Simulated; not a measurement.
# CH6BGeNO: results and run times by method

CH6BGeNO has 11 atoms, and is taken here as neutral and with spin multiplicity 1. A run at the CCSD(T)/def2-TZVPP level (256 basis functions) took 2.3 min, on 4 threads of an Intel Xeon Platinum 8488C (Sapphire Rapids). Every run below took under five minutes.

Neighbour distances include: Ge–O 1.88 Å, Ge–C 2.40 Å, B–Ge 2.06 Å, C–O 1.38 Å. Single points, run with an electronic-structure code. Each run used 4 threads of an Intel Xeon Platinum 8488C (Sapphire Rapids).

| Method | Basis | Energy (hartree) | Correlation energy (hartree) | HOMO–LUMO gap (eV) | Dipole (D) | Wall time | Notes |
| --- | --- | --- | --- | --- | --- | --- | --- |
| PBE-D4 | def2-TZVPP (256 functions) | −2273.05454 | – | 4.72 | 3.12 | 1.9 s | also forces |
| r²SCAN-D4 | def2-TZVPP (256 functions) | −2273.48556 | – | 5.25 | 3.16 | 3.0 s | also forces |
| PBE0-D4 | def2-TZVPP (256 functions) | −2273.12036 | – | 6.83 | – | 2.2 s |  |
| ωB97M-V | def2-TZVPP (256 functions) | −2273.40689 | – | 10.67 | 3.15 | 8.0 s | also forces |
| ωB97X-V | def2-TZVPP (256 functions) | −2273.35274 | – | 11.15 | – | 5.5 s |  |
| B2PLYP | def2-TZVPP (256 functions) | −2273.07313 | – | – | – | 4.5 s | 13 frozen orbitals |
| MP2 | def2-QZVPP (497 functions) | −2272.11102 | −1.29666 | – | – | 20 s | 13 frozen orbitals |
| CCSD(T) | def2-TZVPP (256 functions) | −2271.81258 | −1.04897 | – | – | 2.3 min | 13 frozen orbitals |

On like hardware and at like settings, r²SCAN-D4/def2-TZVPP took about 1.5 times as long as PBE-D4/def2-TZVPP, and ωB97M-V/def2-TZVPP about 4.2 times. No ratio to PBE-D4/def2-TZVPP is drawn for the other higher levels, since the runs differ in settings.

The CCSD(T)/def2-TZVPP run was launched with `dft run in.yaml --threads 4 --pin off --events-out ev --progress --plain --max-ram 10444MiB`.

Each time is the wall time of a single run on a shared host, where other jobs can slow it. The times of the program are those of a development build of December 2026. Unless noted, its times include a search for a lower state from other starts. The results hold for the settings shown, and need not be converged.
